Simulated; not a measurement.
What PBE and HSE06 cost for Ga16GeN14

The system is a supercell of composition Ga16GeN14 with a charge of +1 per cell. A run at the HSE06 level (31 atoms, 1×1×1 shifted k mesh) finished in 36 s, on one NVIDIA H100 GPU and 2 threads of an AMD EPYC 7R13 (Zen 3), building on an earlier run.

Cell: 31 atoms, edges of 6.437, 6.437 and 10.487 Å, angles of 90°, 90° and 120°, 12.14 Å³ per atom. Single points with forces, run with an electronic-structure code. Settings: a 1×1×1 shifted k mesh; spin-polarised; total moment held. Each one ran with one NVIDIA H100 GPU and 2 threads of an AMD EPYC 7R13 (Zen 3).

Method  Basis                         Gap (eV)  Largest force (eV/Å)  Net moment (μB)  Wall time  Notes
PBE     PAW (an earlier set), 550 eV  0.53      0.013                 1.00             2.7 s
r²SCAN  PAW (an earlier set), 500 eV  0.84      0.232                 1.00             3.1 s
HSE06   PAW (an earlier set), 420 eV  1.45      0.356                 1.00             36 s       started from an earlier run; also populations, field gradients and analysis of states

No ratio to PBE is drawn for r²SCAN or HSE06, since the runs differ in settings. At one k point in this cell, the results of HSE06 may be off.

Times are wall-clock times, each measured once on a host shared with other jobs, which makes it rough. Other jobs may have used the GPU too. The program was a development build of December 2026, and later builds may differ in speed. With spin, its times can include a search for a lower state. Gaps lie between the cell's highest filled and lowest empty level on the k mesh. The 1×1×1 mesh is coarse, and a denser one would cost more. Results belong to these settings; their convergence is not shown here.
